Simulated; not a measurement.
# How long does RPA@PBE take for Ge3Se3Cl6?

Ge3Se3Cl6 has 12 atoms, and is taken here as neutral and with spin multiplicity 1. A run at the RPA@PBE/def2-TZVP level (510 basis functions) took 20 s, on one NVIDIA H100 GPU and 2 threads of an AMD EPYC 7R13 (Zen 3), building on an earlier run.

Neighbour distances: Ge–Se 2.37 Å, Ge–Cl 2.16 to 2.17 Å. Single points, run with an electronic-structure code. Settings: no search from other starts.

| Method | Basis | Energy (hartree) | Correlation energy (hartree) | HOMO–LUMO gap (eV) | Dipole (D) | Wall time | Hardware | Notes |
| --- | --- | --- | --- | --- | --- | --- | --- | --- |
| PBE-D4 | def2-TZVP (510 functions) | −16194.33679 | – | 3.13 | – | 12 s | 1 × NVIDIA H100 + 2 threads, AMD EPYC 7R13 (Zen 3) | density fitting; started from an earlier run |
| r²SCAN-D4 | def2-TZVP (510 functions) | −16197.21833 | – | 3.57 | – | 14 s | 1 × NVIDIA H100 + 2 threads, AMD EPYC 7R13 (Zen 3) | density fitting; started from an earlier run |
| HF | 6-31G (240 functions) | −16180.66271 | – | 10.84 | – | 26 s | 2 threads, AMD EPYC 7R13 (Zen 3) |  |
| PBE0-D4 | def2-TZVP (510 functions) | −16194.93606 | – | 5.13 | 1.32 | 17 s | 1 × NVIDIA H100 + 2 threads, AMD EPYC 7R13 (Zen 3) | density fitting; started from an earlier run; also forces |
| r²SCANh-D4 | def2-TZVP (510 functions) | −16197.17613 | – | 4.29 | – | 15 s | 1 × NVIDIA H100 + 2 threads, AMD EPYC 7R13 (Zen 3) | density fitting; started from an earlier run |
| ωB97M-V | def2-TZVP (510 functions) | −16196.57736 | – | 9.11 | – | 19 s | 1 × NVIDIA H100 + 2 threads, AMD EPYC 7R13 (Zen 3) | density fitting; started from an earlier run |
| MP2 | def2-TZVP (510 functions) | −16185.81420 | −2.64204 | – | – | 18 s | 1 × NVIDIA H100 + 2 threads, AMD EPYC 7R13 (Zen 3) | 84 frozen orbitals; started from an earlier run |
| RPA@PBE | def2-TZVP (510 functions) | −16186.99237 | −4.04136 | – | – | 20 s | 1 × NVIDIA H100 + 2 threads, AMD EPYC 7R13 (Zen 3) | 84 frozen orbitals; started from an earlier run |

No ratio to PBE-D4/def2-TZVP is drawn for the higher levels, because of different settings or a start from an earlier run.

The RPA@PBE/def2-TZVP run was launched with `dft run in.yaml --threads 2 --pin off --events-out ev --progress --plain --max-ram 32768MiB --backend cuda --devices 0, --max-vram 18GiB`.

Each time is the wall time of a single run on a shared host, where other jobs can slow it. Other jobs may have used the GPU too. The times of the program are those of a development build of December 2026. Results belong to these settings; their convergence is not shown here.
